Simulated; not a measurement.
# Timings for LiSiNH: HF and r²SCAN

LiSiNH (SMILES [LiH-][Si+]=[N]) has 4 atoms, and is taken here as neutral and with spin multiplicity 2. A run at the r²SCAN-D4/def2-SVP level (46 basis functions) needed 3.6 s, on 1 thread of an Intel Xeon at 2.5 GHz (Skylake/Cascade Lake). Every run below took under ten seconds.

Neighbour distances: Si–N 1.57 Å, Li–Si 2.61 Å, Li–H 1.46 Å. Single points, run with an electronic-structure code. Settings: unrestricted. Hardware for each run: 1 thread of an Intel Xeon at 2.5 GHz (Skylake/Cascade Lake).

| Method | Basis | Energy (hartree) | Wall time | Notes |
| --- | --- | --- | --- | --- |
| r²SCAN-D4 | def2-SVP (46 functions) | −351.99924 | 3.6 s | no search from other starts |
| HF | STO-3G (20 functions) | −347.12919 | 1.7 s |  |

No cost ratio is given, since the runs differ in settings. ⟨S²⟩ of the unrestricted determinant reaches 1.35, against 0.75 for a pure spin state.

The r²SCAN-D4/def2-SVP run was launched with `dft run input.yaml --threads 1 --pin off --max-ram 2610MiB --events-out events.jsonl --progress --plain --runs-dir runs`.

Times are wall-clock times, each measured once on a shared host, where other jobs can slow it. The times of the program are those of a development build of December 2026. Unless noted, its times include a search for a lower state from other starts. The results hold for the settings shown, and need not be converged.
